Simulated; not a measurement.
# What PBE and CCSD(T) cost for C2H4F2OSi

C2H4F2OSi has 10 atoms, and is taken here as neutral and with spin multiplicity 1. A run at the CCSD(T)/def2-TZVPP level (253 basis functions) finished in 3.4 min, on 4 threads of an Arm Neoverse V1. Every run below took under five minutes.

Neighbour distances include: Si–F 1.59 Å, Si–O 1.66 Å, Si–C 1.86 to 2.25 Å, C–F 1.37 Å. Single points, computed with an electronic-structure code. Hardware for each run: 4 threads of an Arm Neoverse V1.

| Method | Basis | Energy (hartree) | Correlation energy (hartree) | HOMO–LUMO gap (eV) | Dipole (D) | Wall time | Notes |
| --- | --- | --- | --- | --- | --- | --- | --- |
| PBE-D4 | def2-TZVPP (253 functions) | −642.76740 | – | 6.67 | 1.91 | 2.6 s | also forces |
| r²SCAN-D4 | def2-TZVPP (253 functions) | −643.09528 | – | 7.39 | 1.98 | 4.8 s | also forces |
| PBE0-D4 | def2-TZVPP (253 functions) | −642.80314 | – | 9.01 | – | 2.8 s |  |
| ωB97M-V | def2-TZVPP (253 functions) | −643.16387 | – | 12.94 | 2.05 | 11 s | also forces |
| ωB97X-V | def2-TZVPP (253 functions) | −643.12456 | – | 13.45 | – | 7.5 s |  |
| B2PLYP | def2-TZVPP (253 functions) | −642.94053 | – | – | – | 5.5 s | 10 frozen orbitals |
| MP2 | def2-QZVPP (475 functions) | −642.29923 | −1.27169 | – | – | 22 s | 10 frozen orbitals |
| CCSD(T) | def2-TZVPP (253 functions) | −642.24218 | −1.24016 | – | – | 3.4 min | 10 frozen orbitals |

At the same numerical settings on the same kind of machine, r²SCAN-D4/def2-TZVPP took about 1.9 times as long as PBE-D4/def2-TZVPP, and ωB97M-V/def2-TZVPP about 4.3 times. No ratio to PBE-D4/def2-TZVPP is drawn for the other higher levels, since the runs differ in settings.

The CCSD(T)/def2-TZVPP run was launched with `dft run in.yaml --threads 4 --pin off --events-out ev --progress --plain --max-ram 10444MiB`.

Times are wall-clock times, each measured once on a host shared with other jobs, which makes it rough. The times of the program are those of a development build of December 2026. Unless noted, its times include a search for a lower state from other starts. Results belong to these settings; their convergence is not shown here.
